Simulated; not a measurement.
# The cost of calculations on BOF

BOF has 3 atoms, and is taken here with a charge of +1 and with spin multiplicity 4, which need not be its ground state. A run at the CCSD(T)/def2-QZVPP level (171 basis functions) needed 17 s, on 4 threads of an Arm Neoverse V2. Every run below took under five minutes.

Neighbour distances: B–F 1.31 Å, B–O 1.37 Å. Single points, computed with an electronic-structure code. Settings: unrestricted.

| Method | Basis | Energy (hartree) | Correlation energy (hartree) | Wall time | Hardware | Notes |
| --- | --- | --- | --- | --- | --- | --- |
| BLYP | cc-pVDZ (42 functions) | −199.33988 | – | 1.7 s | 1 thread, Arm Neoverse V1 |  |
| PBE | cc-pVDZ (42 functions) | −199.14738 | – | 1.7 s | 1 thread, Arm Neoverse V1 |  |
| B97M-V | cc-pVDZ (42 functions) | −199.30518 | – | 3.0 s | 1 thread, Arm Neoverse V1 |  |
| r²SCAN | cc-pVDZ (42 functions) | −199.26766 | – | 2.2 s | 1 thread, Arm Neoverse V1 |  |
| HF | cc-pVDZ (42 functions) | −198.52674 | – | 0.24 s | 1 thread, Arm Neoverse V1 |  |
| B3LYP | cc-pVDZ (42 functions) | −199.35281 | – | 1.1 s | 1 thread, Arm Neoverse V1 |  |
| PBE0 | cc-pVDZ (42 functions) | −199.14542 | – | 1.0 s | 1 thread, Arm Neoverse V1 |  |
| ωB97M-V | cc-pVDZ (42 functions) | −199.29672 | – | 4.5 s | 1 thread, Arm Neoverse V1 |  |
| B2PLYP | cc-pVDZ (42 functions) | −199.19609 | – | 1.9 s | 1 thread, Arm Neoverse V1 | 3 frozen orbitals |
| RPA@PBE | cc-pVDZ (42 functions) | −199.06466 | −0.61221 | 3.3 s | 1 thread, Arm Neoverse V1 | 3 frozen orbitals |
| CCSD(T) | cc-pVDZ (42 functions) | −198.89622 | −0.36948 | 2.8 s | 1 thread, Arm Neoverse V1 | 3 frozen orbitals |
| CCSD(T) | def2-TZVPP (93 functions) | −199.08443 | −0.47675 | 6.5 s | 1 × NVIDIA H100 + 2 threads, AMD EPYC 7R13 (Zen 3) | 3 frozen orbitals |
| CCSD(T) | def2-QZVPP (171 functions) | −199.13376 | −0.51679 | 17 s | 4 threads, Arm Neoverse V2 | 3 frozen orbitals |
| CCSDT(Q) | cc-pVDZ (42 functions) | −198.89868 | −0.37195 | 59 s | 1 thread, Arm Neoverse V1 | 3 frozen orbitals |

No ratio to PBE/cc-pVDZ is drawn for the higher levels, because of different hardware or settings or searches for a lower state. CCSDT(Q)/cc-pVDZ lies 2.46 millihartree below CCSD(T)/cc-pVDZ.

The CCSD(T)/def2-QZVPP run was launched with `dft run in.yaml --threads 4 --pin off --events-out ev --progress --plain --max-ram 9574MiB`.

Each time is the wall time of a single run on a shared host, where other jobs can slow it. Other jobs may have used the GPU too. The program was a development build of December 2026, and later builds may differ in speed. Unless noted, its times include a search for a lower state from other starts. Results belong to these settings; their convergence is not shown here.
